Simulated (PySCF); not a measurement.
# The cost of calculations on C4F12Si

C4F12Si (SMILES FC(F)(F)[Si](C(F)(F)F)(C(F)(F)F)C(F)(F)F) has 17 atoms, and is taken here as neutral and with spin multiplicity 1. An NMR calculation at the PBE0/pcSseg-1 level (296 basis functions) needed 53 s in PySCF, on 2 threads of an AMD EPYC 9R45 (Zen 5). Every run below took under a minute.

Neighbour distances: Si–C 1.93 Å, C–F 1.33 to 1.34 Å. NMR calculations, run with PySCF 2.14.0 (with in-house routines). Settings: pcSseg-1 (296 functions); density fitting. Each one ran with 2 threads of an AMD EPYC 9R45 (Zen 5).

| Method | Mean C shielding (ppm) | HOMO–LUMO gap (eV) | Wall time | Notes |
| --- | --- | --- | --- | --- |
| KT2 | 53.3 | 7.20 | 46 s |  |
| PBE0 | 54.9 | 9.85 | 53 s | also field gradients and fields on a grid |

No ratio is drawn from the two times, since the runs differ in settings.

Times are wall-clock times, each measured once on a shared host, where other jobs can slow it. The results hold for the settings shown, and need not be converged.
